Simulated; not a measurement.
# What PBEsol and HSE06 cost for Zr36N47

The system is a supercell of composition Zr36N47 with a charge of +3 per cell. A run at the HSE06 level (83 atoms, 1×1×1 k mesh) took 54 s, on one NVIDIA H100 GPU and 4 threads of an AMD EPYC 7R13 (Zen 3), building on an earlier run. Every run below took under a minute.

Cell: 83 atoms, edges of 9.660, 9.799 and 10.770 Å, angles of 90°, 12.28 Å³ per atom. Single points with forces, populations, field gradients and analysis of states, run with an electronic-structure code. Settings: plane waves to 420 eV with PAW (an earlier set); spin-polarised; total moment held; started from an earlier run. Each run used one NVIDIA H100 GPU and 4 threads of an AMD EPYC 7R13 (Zen 3).

| Method | k mesh | Gap (eV) | Largest force (eV/Å) | Net moment (μB) | Wall time |
| --- | --- | --- | --- | --- | --- |
| PBEsol | 2×2×2 shifted | none | 0.270 | 2.00 | 24 s |
| HSE06 | 1×1×1 | none | 0.212 | 2.00 | 54 s |

No ratio is drawn from the two times, since the runs differ in settings. At one k point in this cell, the results of HSE06 may be off.

Each time is the wall time of a single run on a shared host, where other jobs can slow it. Other jobs may have used the GPU too. The times of the program are those of a development build of December 2026. With spin, its times can include a search for a lower state. The 1×1×1 mesh is coarse, and a denser one would cost more. The results hold for the settings shown, and need not be converged.
